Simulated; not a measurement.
How long does r²SCAN take for Pd3Bi2Se2?

The system is a crystal of composition Pd3Bi2Se2. A relaxation of cell and atoms at the r²SCAN level (14 atoms, 6×6×6 k mesh) needed 5.7 min, on 8 threads of an Arm Neoverse V1. Every run below took under ten minutes.

Starting cell: 14 atoms, space group C2/m, edges of 7.368, 7.368 and 8.532 Å, angles of 124°, 124° and 71.1°, 22.73 Å³ per atom. Relaxations of cell and atoms, run with an electronic-structure code. Settings: a 6×6×6 k mesh; no spin polarisation. Each run used 8 threads of an Arm Neoverse V1.

Method      Basis        Relaxed volume (Å³/atom)  Gap (eV)  Wall time
LDA         PAW, 420 eV  20.74                     none      3.8 min
PBE-D3(BJ)  PAW, 420 eV  21.31                     none      3.9 min
r²SCAN      PAW, 500 eV  22.28                     none      5.7 min

No ratio to PBE-D3(BJ) is drawn for r²SCAN, since the runs differ in settings.

The r²SCAN run was launched with:
    dft run input.yaml --threads 8 --pin off --max-ram 22528MiB --backend cpu --events-out ev --progress --plain --runs-dir out

Each time is the wall time of a single run on a shared host, where other jobs can slow it. The times of the program are those of a development build of December 2026. The results hold for the settings shown, and need not be converged.
